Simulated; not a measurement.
How long does B2PLYP take for RuNH?

RuNH has 3 atoms, and is taken here with a charge of +1 and with spin multiplicity 2. A run at the B2PLYP/def2-QZVPP level (175 basis functions) finished in 21 s, on one NVIDIA H100 GPU and 2 threads of an AMD EPYC 7R13 (Zen 3).

Neighbour distances: Ru–N 1.64 Å, N–H 1.03 Å. Single points, run with an electronic-structure code. Settings: core potential.

Method    Basis                       Energy (hartree)  Correlation energy (hartree)  Wall time  Hardware                                            Notes
PBE       def2-SVP (50 functions)     −149.76177        –                             30 s       1 thread, AMD EPYC                                  unrestricted
r²SCAN    def2-SVP (50 functions)     −149.79388        –                             2.4 min    1 thread, AMD EPYC                                  unrestricted
HF        def2-SVP (50 functions)     −148.73988        –                             21 s       1 thread, AMD EPYC                                  unrestricted
B3LYP     def2-SVP (50 functions)     −149.81883        –                             33 s       1 thread, AMD EPYC                                  unrestricted
PBE0      def2-SVP (50 functions)     −149.70697        –                             48 s       1 thread, AMD EPYC                                  unrestricted
ωB97M-V   def2-SVP (50 functions)     −149.67319        –                             50 s       1 thread, AMD EPYC                                  unrestricted
B2PLYP    def2-SVP (50 functions)     −149.51822        –                             2.4 min    1 thread, AMD EPYC                                  5 frozen orbitals; unrestricted
B2PLYP    def2-QZVPP (175 functions)  −149.66098        –                             21 s       1 × NVIDIA H100 + 2 threads, AMD EPYC 7R13 (Zen 3)  5 frozen orbitals; unrestricted
RPA@PBE   def2-SVP (50 functions)     −149.23009        −0.58062                      27 s       1 thread, AMD EPYC                                  5 frozen orbitals; unrestricted
CCSDT(Q)  def2-SVP (50 functions)     −149.09506        −0.41645                      7.8 min    1 thread, AMD EPYC                                  5 frozen orbitals; restricted open-shell

No ratio to PBE/def2-SVP is drawn for the higher levels, because of different hardware or settings or searches for a lower state. ⟨S²⟩ of the unrestricted determinant reaches 2.32, against 0.75 for a pure spin state. The T1 diagnostic reaches 0.082, so coupled cluster is less dependable here than usual.

The B2PLYP/def2-QZVPP run was launched with:
    dft run in.yaml --threads 2 --pin off --events-out ev --progress --plain --max-ram 23808MiB --backend cuda --devices 0, --max-vram 18GiB

Times are wall-clock times, each measured once on a shared host, where other jobs can slow it. Other jobs may have used the GPU too. The program was a development build of December 2026, and later builds may differ in speed. Unless noted, its times include a search for a lower state from other starts. The results hold for the settings shown, and need not be converged.
